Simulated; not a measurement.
# Timings for C3H6FeN3O3: PBE, RPA@PBE and more

C3H6FeN3O3 has 16 atoms, and is taken here with a charge of −1 and with spin multiplicity 1. A run at the RPA@PBE/def2-SVPD level (271 basis functions) needed 9.5 s, on 4 threads of an Intel Xeon 6975P-C (Granite Rapids), building on an earlier run. Every run below took under a minute.

Neighbour distances: Fe–O 2.07 to 2.11 Å, Fe–C 1.91 to 1.96 Å, C–N 1.17 Å, O–H 0.96 to 0.97 Å. Single points, run with an electronic-structure code. Settings: no search from other starts; started from an earlier run. Hardware for each run: 4 threads of an Intel Xeon 6975P-C (Granite Rapids).

| Method | Basis | Energy (hartree) | Correlation energy (hartree) | HOMO–LUMO gap (eV) | Wall time | Notes |
| --- | --- | --- | --- | --- | --- | --- |
| PBE-D4 | def2-SVPD (271 functions) | −1770.41251 | – | 1.51 | 2.9 s |  |
| r²SCAN-D4 | def2-TZVPD (444 functions) | −1771.63642 | – | 2.44 | 11 s | also forces |
| HF | def2-TZVPD (444 functions) | −1767.68768 | – | 11.26 | 29 s |  |
| PBE0-D4 | def2-SVPD (271 functions) | −1770.37970 | – | 5.00 | 5.5 s |  |
| MP2 | def2-SVPD (271 functions) | −1768.87324 | −1.92332 | – | 12 s | 14 frozen orbitals |
| RPA@PBE | def2-SVPD (271 functions) | −1769.71811 | −3.01872 | – | 9.5 s | 14 frozen orbitals |

No ratio to PBE-D4/def2-SVPD is drawn for the higher levels, because of different settings or a start from an earlier run.

The RPA@PBE/def2-SVPD run was launched with `dft run in.yaml --threads 4 --pin off --events-out ev --progress --plain --max-ram 8704MiB`.

Each time is the wall time of a single run on a shared host, where other jobs can slow it. The program was a development build of December 2026, and later builds may differ in speed. Results belong to these settings; their convergence is not shown here.
